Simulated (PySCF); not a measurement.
What TPSS and PBE0 cost for C2H2N3

C2H2N3 (SMILES [c-]1nc[nH]n1) has 7 atoms, and is taken here with a charge of −1 and with spin multiplicity 1. A run at the PBE0-D3(BJ)/ma-def2-TZVP level (187 basis functions) finished in 5.5 s in PySCF, on 1 thread of an Arm Neoverse V1. Every run below took under a minute.

Neighbour distances: N–N 1.37 Å, C–N 1.31 to 1.42 Å, N–H 1.01 Å, C–H 1.10 Å. Single points, computed with PySCF 2.14.0 (with in-house routines). Settings: ma-def2-TZVP (187 functions); density fitting. Each run used 1 thread of an Arm Neoverse V1.

Method       Energy (hartree)  HOMO–LUMO gap (eV)  Wall time  Notes
TPSS-D3(BJ)  −241.75280        1.59                20 s
PBE0-D3(BJ)  −241.55073        5.70                5.5 s      continuum solvent, water

No ratio is drawn from the two times, since the runs differ in settings. The highest filled level lies above zero in at least one run, where the extra charge is then held only by the finite basis.

Each time is the wall time of a single run on a host shared with other jobs, which makes it rough. Results belong to these settings; their convergence is not shown here.
